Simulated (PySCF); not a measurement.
# C6H9BGeO: results and run times by method

C6H9BGeO (SMILES [GeH3][O]B1C=CC=CC=C1) has 18 atoms, and is taken here as neutral and with spin multiplicity 1. An NMR calculation at the PBE0/pcSseg-1 level (222 basis functions) needed 71 s in PySCF, on 1 thread of an Arm Neoverse V1. Every run below took under five minutes.

Neighbour distances include: Ge–O 1.79 Å, B–O 1.37 Å, C–C 1.36 to 1.43 Å, B–C 1.54 to 1.55 Å. NMR calculations, run with PySCF 2.14.0 (with in-house routines). Settings: pcSseg-1 (222 functions); density fitting. Hardware for each run: 1 thread of an Arm Neoverse V1.

| Method | Mean C shielding (ppm) | Mean H shielding (ppm) | HOMO–LUMO gap (eV) | Wall time | Notes |
| --- | --- | --- | --- | --- | --- |
| PBE0 | 35.1 | 24.53 | 4.84 | 71 s | continuum solvent, cyclohexane |
| ωB97X-D | 35.0 | 24.77 | 8.22 | 62 s |  |

No cost ratio is given, since the runs differ in settings.

Each time is the wall time of a single run on a shared host, where other jobs can slow it. The results hold for the settings shown, and need not be converged.
